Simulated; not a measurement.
# AlSnH3F: results and run times by method

AlSnH3F (SMILES [F][Al][SnH3]) has 6 atoms, and is taken here as neutral and with spin multiplicity 2. A run at the r²SCAN-D4/def2-SVP level (73 basis functions) finished in 7.2 s, on 1 thread of an Arm Neoverse N1.

Neighbour distances: Al–Sn 2.62 Å, Al–F 1.66 Å, Sn–H 1.81 to 1.87 Å. Single points, computed with an electronic-structure code. Settings: unrestricted. Each run used 1 thread of an Arm Neoverse N1.
- r²SCAN-D4 (def2-SVP, 73 functions; no search from other starts; core potential): 7.2 s; energy −558.20599 hartree
- HF (STO-3G, 44 functions): 1.6 s; energy −6302.00750 hartree

No cost ratio is given, since the runs differ in settings.

The r²SCAN-D4/def2-SVP run was launched with `dft run input.yaml --threads 1 --pin off --max-ram 2610MiB --events-out events.jsonl --progress --plain --runs-dir runs`.

Each time is the wall time of a single run on a host shared with other jobs, which makes it rough. The times of the program are those of a development build of December 2026. Unless noted, its times include a search for a lower state from other starts. Results belong to these settings; their convergence is not shown here.
